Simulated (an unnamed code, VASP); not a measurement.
Timings for YbCu4Cd: PBE and r²SCAN

The system is a crystal of composition YbCu4Cd. A relaxation of cell and atoms at the r²SCAN level (6 atoms, 6×6×6 k mesh) finished in 66 min in VASP, with 1 MPI rank on an AMD EPYC (Zen 5).

Starting cell: 6 atoms, space group F-43m, edges of 5.008 Å, angles of 60°, 14.80 Å³ per atom. Relaxation of cell and atoms, run with VASP 6.6.1. Settings: plane waves to 600 eV with PAW (Cd, Cu, Yb); a 6×6×6 k mesh; no spin polarisation. r²SCAN took 66 min with 1 MPI rank on an AMD EPYC (Zen 5). Result: relaxed volume 15.19 Å³/atom, no gap.

The time of r²SCAN includes a first step with PBE, which took 3.2 min.

Starting cell: 6 atoms, space group F-43m, edges of 5.059 Å, angles of 60°, 15.26 Å³ per atom. Relaxation of cell and atoms, computed with the unnamed code. Settings: plane waves to 420 eV with PAW; an 8×8×8 k mesh; no spin polarisation; PBE. Result: relaxed volume 15.76 Å³/atom, no gap.

Each step of the r²SCAN run was launched with:
    mpirun -np 1 vasp_std > vasp.out

Each time is the wall time of a single run on a shared host, where other jobs can slow it. Results belong to these settings; their convergence is not shown here.
